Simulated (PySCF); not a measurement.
# Timings for C4H7NO3Si: KT2 and ωB97X-D

C4H7NO3Si (SMILES COC1CO[SiH](C#N)O1) has 16 atoms, and is taken here as neutral and with spin multiplicity 1. An NMR calculation at the ωB97X-D/pcSseg-1 level (195 basis functions) needed 61 s in PySCF, on 1 thread of an Intel Xeon at 2.7 GHz.

Neighbour distances include: Si–O 1.66 Å, Si–C 1.86 Å, C–O 1.38 to 1.42 Å, C–N 1.16 Å. NMR calculations, computed with PySCF 2.14.0 (with in-house routines). Settings: pcSseg-1 (195 functions); density fitting. Hardware for each run: 1 thread of an Intel Xeon at 2.7 GHz.
- KT2: 63 s; mean C shielding 100.1 ppm, mean H shielding 27.08 ppm, HOMO–LUMO gap 4.55 eV
- ωB97X-D (continuum solvent, chloroform): 61 s; mean C shielding 97.8 ppm, mean H shielding 27.27 ppm, HOMO–LUMO gap 10.58 eV

No cost ratio is given, since the runs differ in settings.

Times are wall-clock times, each measured once on a host shared with other jobs, which makes it rough. The results hold for the settings shown, and need not be converged.
